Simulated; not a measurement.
# CH8B2O2Si at 3 levels of theory: results, times and hardware

CH8B2O2Si (SMILES BOB(C)O[SiH3]) has 14 atoms, and is taken here as neutral and with spin multiplicity 1. A run at the CCSD(T)/def2-SVP level (128 basis functions) needed 19 s, on 2 threads of an Intel Xeon at 2.7 GHz.

Neighbour distances include: Si–O 1.69 Å, B–O 1.35 to 1.39 Å, B–C 1.57 Å, Si–H 1.49 Å. Single points, run with an electronic-structure code. Each one ran with 2 threads of an Intel Xeon at 2.7 GHz.

| Method | Basis | Energy (hartree) | Correlation energy (hartree) | Wall time | Notes |
| --- | --- | --- | --- | --- | --- |
| MP2 | def2-TZVPP (309 functions) | −531.82175 | −0.96228 | 9.3 s | 10 frozen orbitals |
| CCSD(T) | def2-SVP (128 functions) | −531.32503 | −0.85380 | 19 s | 10 frozen orbitals |

No ratio is drawn from the two times, since the runs differ in settings.

Another geometry was used too. Neighbour distances include: Si–O 1.61 Å, B–O 1.30 to 1.35 Å, B–C 1.60 Å, Si–H 1.46 to 1.47 Å. Single point, run with an electronic-structure code. Settings: def2-SVP (128 functions); no search from other starts. r²SCAN-D4 took 3.9 s on 2 threads of an Intel Xeon at 2.7 GHz. Result: energy −532.28068 hartree.

The CCSD(T)/def2-SVP run was launched with `dft run input.yaml --threads 2 --pin off --max-ram 4350MiB --events-out events.jsonl --progress --plain --runs-dir runs`.

Times are wall-clock times, each measured once on a shared host, where other jobs can slow it. The times of the program are those of a development build of December 2026. Unless noted, its times include a search for a lower state from other starts. Results belong to these settings; their convergence is not shown here.
